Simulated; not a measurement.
The cost of calculations on CH6OSn

CH6OSn (SMILES [CH3][SnH][OH2+]) has 9 atoms, and is taken here with a charge of +1 and with spin multiplicity 2. A run at the CCSD(T)/def2-SVP level (84 basis functions) finished in 14 s, on 2 threads of an Intel Xeon Platinum 8259CL (Cascade Lake). Every run below took under a minute.

Neighbour distances include: Sn–O 2.29 Å, Sn–C 2.19 Å, Sn–H 1.74 Å, O–H 0.97 Å. Single points, computed with an electronic-structure code. Settings: unrestricted; core potential. Hardware for each run: 2 threads of an Intel Xeon Platinum 8259CL (Cascade Lake).

Method   Basis                       Energy (hartree)  Correlation energy (hartree)  Wall time  Notes
PBE0     def2-TZVPD (187 functions)  −330.88380        –                             7.5 s      also forces
MP2      def2-TZVPP (196 functions)  −330.10700        −0.72590                      6.3 s      6 frozen orbitals
CCSD(T)  def2-SVP (84 functions)     −329.71371        −0.48067                      14 s       6 frozen orbitals

No ratio to PBE0/def2-TZVPD is drawn for MP2/def2-TZVPP or CCSD(T)/def2-SVP, since the runs differ in settings.

Another geometry was used too. Neighbour distances include: Sn–O 2.46 Å, Sn–C 2.44 Å, Sn–H 2.02 Å, O–H 0.96 to 0.97 Å. Single point, computed with an electronic-structure code. Settings: def2-SVP (84 functions); unrestricted; no search from other starts; core potential. r²SCAN-D4 took 2.4 s on 2 threads of an Intel Xeon Platinum 8259CL (Cascade Lake). Result: energy −330.83276 hartree.

The CCSD(T)/def2-SVP run was launched with:
    dft run input.yaml --threads 2 --pin off --max-ram 4350MiB --events-out events.jsonl --progress --plain --runs-dir runs

Times are wall-clock times, each measured once on a shared host, where other jobs can slow it. The times of the program are those of a development build of December 2026. Unless noted, its times include a search for a lower state from other starts. The results hold for the settings shown, and need not be converged.
